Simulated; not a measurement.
# Timings for CH3OS: PBE, CCSD(T) and more

CH3OS has 6 atoms, and is taken here with a charge of −1 and with spin multiplicity 1. A run at the CCSD(T)/def2-TZVPPD level (179 basis functions) took 29 s, on 2 threads of an Arm Neoverse V2.

Neighbour distances: S–O 1.49 Å, C–S 1.57 Å, S–H 1.36 to 1.43 Å, C–H 1.10 Å. Single points, run with an electronic-structure code. Settings: def2-TZVPPD (179 functions). Each run used 2 threads of an Arm Neoverse V2.
- PBE-D4: 1.6 s; energy −512.96767 hartree
- r²SCAN-D4: 3.1 s; energy −513.17185 hartree
- B3LYP-D4: 2.2 s; energy −513.28113 hartree
- PBE0-D4: 1.8 s; energy −512.98858 hartree, HOMO–LUMO gap 3.89 eV
- ωB97M-V: 7.0 s; energy −513.17976 hartree
- CCSD(T) (7 frozen orbitals): 29 s; energy −512.56148 hartree, correlation energy −0.68897 hartree

With matching settings and hardware, r²SCAN-D4 took about 2.0 times as long as PBE-D4, ωB97M-V about 4.5 times and CCSD(T) about 19 times.

The CCSD(T) run was launched with `dft run in.yaml --threads 2 --pin off --events-out ev --progress --plain --max-ram 4352MiB`.

Times are wall-clock times, each measured once on a host shared with other jobs, which makes it rough. The program was a development build of December 2026, and later builds may differ in speed. Unless noted, its times include a search for a lower state from other starts. Results belong to these settings; their convergence is not shown here.
